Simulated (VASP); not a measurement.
# RuBi at 3 levels of theory: results, times and hardware

The system is a crystal of composition RuBi. A run at the r²SCAN level (2 atoms, 10×10×10 k mesh) took 2.1 min in VASP, with 1 MPI rank on an Intel Xeon Platinum 8488C (Sapphire Rapids).

Cell: 2 atoms, space group Fm-3m, edges of 3.924 Å, angles of 60°, 21.36 Å³ per atom. Single points with field gradients, computed with VASP 6.6.1. Settings: plane waves to 520 eV with PAW (Bi_d, Ru_pv); a 10×10×10 k mesh; no spin polarisation. Each run used 1 MPI rank on an Intel Xeon Platinum 8488C (Sapphire Rapids).

| Method | Gap (eV) | Pressure (GPa) | Wall time |
| --- | --- | --- | --- |
| PBE | none | 0.1 | 28 s |
| PBEsol | none | −5.3 | 35 s |
| r²SCAN | none | −2.4 | 2.1 min |

At the same numerical settings on the same kind of machine, r²SCAN took about 3.7 times as long as PBEsol. The time of r²SCAN includes a first step with PBE, which took 24 s.

Each step of the r²SCAN run was launched with `mpirun -np 1 vasp_std > vasp.out`.

Times are wall-clock times, each measured once on a host shared with other jobs, which makes it rough. The results hold for the settings shown, and need not be converged.
